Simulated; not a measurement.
CH7NO3Zr at 8 levels of theory: results, times and hardware

CH7NO3Zr has 13 atoms, and is taken here with a charge of +1 and with spin multiplicity 2. A run at the CCSD(T)/def2-TZVPP level (309 basis functions) needed 1.7 min, on one NVIDIA H100 GPU and 2 threads of an AMD EPYC 7R13 (Zen 3).

Neighbour distances include: Zr–O 1.93 to 1.94 Å, Zr–N 2.05 Å, C–O 1.39 Å, O–H 0.95 Å. Single points, run with an electronic-structure code. Settings: unrestricted; core potential. Each one ran with one NVIDIA H100 GPU and 2 threads of an AMD EPYC 7R13 (Zen 3).

Method     Basis                       Energy (hartree)  Correlation energy (hartree)  Wall time  Notes
PBE-D4     def2-TZVPP (309 functions)  −369.52648        –                             13 s
r²SCAN-D4  def2-TZVPP (309 functions)  −369.72332        –                             13 s
B3LYP-D4   def2-TZVPP (309 functions)  −369.89166        –                             11 s
PBE0-D4    def2-TZVPP (309 functions)  −369.48813        –                             11 s
ωB97M-V    def2-TZVPP (309 functions)  −369.64394        –                             15 s
B2PLYP     def2-TZVPP (309 functions)  −369.54125        –                             7.5 s      5 frozen orbitals
MP2        def2-QZVPP (576 functions)  −369.17569        −1.54793                      15 s       5 frozen orbitals
CCSD(T)    def2-TZVPP (309 functions)  −369.10584        −1.49735                      1.7 min    5 frozen orbitals

No ratio to PBE-D4/def2-TZVPP is drawn for the higher levels, because of different settings or searches for a lower state.

The CCSD(T)/def2-TZVPP run was launched with:
    dft run in.yaml --threads 2 --pin off --events-out ev --progress --plain --max-ram 22528MiB --backend cuda --devices 0, --max-vram 18GiB

Each time is the wall time of a single run on a host shared with other jobs, which makes it rough. Other jobs may have used the GPU too. The program was a development build of December 2026, and later builds may differ in speed. Unless noted, its times include a search for a lower state from other starts. The results hold for the settings shown, and need not be converged.
